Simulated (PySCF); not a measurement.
# C7H3N3: results and run times by method

C7H3N3 (SMILES N#Cc1ccnc(C#N)c1) has 13 atoms, and is taken here as neutral and with spin multiplicity 1. A TDDFT calculation at the PBE0/def2-SVPD level (224 basis functions) needed 73 s in PySCF, on 1 thread of an Arm Neoverse N1. Every run below took under five minutes.

Neighbour distances: C–N 1.14 to 1.33 Å, C–C 1.39 to 1.42 Å, C–H 1.08 Å. TDDFT calculations with polarisability, run with PySCF 2.14.0 (with in-house routines). Settings: density fitting. Hardware for each run: 1 thread of an Arm Neoverse N1.

| Method | Basis | Lowest singlet excitation (eV) | HOMO–LUMO gap (eV) | Wall time | Notes |
| --- | --- | --- | --- | --- | --- |
| PBE0 | def2-SVPD (224 functions) | 4.30 | 5.87 | 73 s | 6 singlets and 2 triplets; also fields on a grid |
| mPW1PW91 | 6-31G-J (132 functions) | 4.26 | 5.83 | 28 s | 6 singlets |

No cost ratio is given, since the runs differ in settings.

Each time is the wall time of a single run on a shared host, where other jobs can slow it. The results hold for the settings shown, and need not be converged.
